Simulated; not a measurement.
# NiB6 at 2 levels of theory: results, times and hardware

NiB6 has 7 atoms, and is taken here with a charge of +1 and with spin multiplicity 2. A run at the PBE0-D4/def2-TZVP level (231 basis functions) finished in 42 s, on 4 threads of an Arm Neoverse N1, building on an earlier run.

Neighbour distances: Ni–B 2.10 to 2.14 Å, B–B 1.57 to 1.59 Å. Single points, computed with an electronic-structure code. Settings: def2-TZVP (231 functions); unrestricted; no search from other starts; started from an earlier run. Each run used 4 threads of an Arm Neoverse N1.

| Method | Energy (hartree) | Wall time |
| --- | --- | --- |
| PBE-D4 | −1656.52602 | 10 s |
| PBE0-D4 | −1656.49336 | 42 s |

No cost ratio is given, because of a start from an earlier run. ⟨S²⟩ of the unrestricted determinant reaches 1.03, against 0.75 for a pure spin state.

The PBE0-D4 run was launched with `dft run in.yaml --threads 4 --pin off --events-out ev --progress --plain --max-ram 8704MiB`.

Each time is the wall time of a single run on a shared host, where other jobs can slow it. The program was a development build of December 2026, and later builds may differ in speed. The results hold for the settings shown, and need not be converged.
